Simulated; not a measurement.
# How long does r²SCAN take for Mg6TiCu?

The system is a crystal of composition Mg6TiCu. A run at the r²SCAN+rVV10 level (8 atoms, 6×5×5 k mesh) needed 63 s, on 4 threads of an Arm Neoverse V1. Every run below took under five minutes.

Cell: 8 atoms, space group Amm2, edges of 4.854, 6.218 and 6.218 Å, angles of 59.2°, 90° and 90°, 20.16 Å³ per atom. Single points with forces and stress, run with an electronic-structure code. Settings: a 6×5×5 k mesh; no spin polarisation. Hardware for each run: 4 threads of an Arm Neoverse V1.
- LDA (plane waves to 420 eV with PAW; also fields on a grid): 10 s; no gap, pressure −3.7 GPa, largest force 0.261 eV/Å
- r²SCAN+rVV10 (plane waves to 500 eV with PAW; also Bader charges and populations): 63 s; no gap, pressure −1.5 GPa, largest force 0.230 eV/Å

No ratio is drawn from the two times, since the runs differ in settings.

The r²SCAN+rVV10 run was launched with `dft run input.yaml --threads 4 --pin off --max-ram 11264MiB --backend cpu --events-out ev --progress --plain --runs-dir out`.

Each time is the wall time of a single run on a host shared with other jobs, which makes it rough. The times of the program are those of a development build of December 2026. Results belong to these settings; their convergence is not shown here.
